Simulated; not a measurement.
Timings for CHBNSe: HF and r²SCAN

CHBNSe (SMILES [Se]C1=NB1) has 5 atoms, and is taken here as neutral and with spin multiplicity 2. A run at the r²SCAN-D4/def2-SVP level (79 basis functions) took 6.9 s, on 1 thread of an Intel Xeon at 2.5 GHz (Skylake/Cascade Lake). Every run below took under ten seconds.

Neighbour distances include: C–Se 1.73 Å, C–N 1.32 Å, B–N 1.38 Å, B–C 1.53 Å. Single points, run with an electronic-structure code. Settings: unrestricted. Each run used 1 thread of an Intel Xeon at 2.5 GHz (Skylake/Cascade Lake).

Method     Basis                    Energy (hartree)  Wall time  Notes
r²SCAN-D4  def2-SVP (79 functions)  −2519.34549       6.9 s      no search from other starts
HF         STO-3G (34 functions)    −2489.59054       4.5 s

No ratio is drawn from the two times, since the runs differ in settings. A busy host probably lengthened the run of HF/STO-3G.

The r²SCAN-D4/def2-SVP run was launched with:
    dft run input.yaml --threads 1 --pin off --max-ram 2610MiB --events-out events.jsonl --progress --plain --runs-dir runs

Times are wall-clock times, each measured once on a shared host, where other jobs can slow it. The times of the program are those of a development build of December 2026. Unless noted, its times include a search for a lower state from other starts. The results hold for the settings shown, and need not be converged.
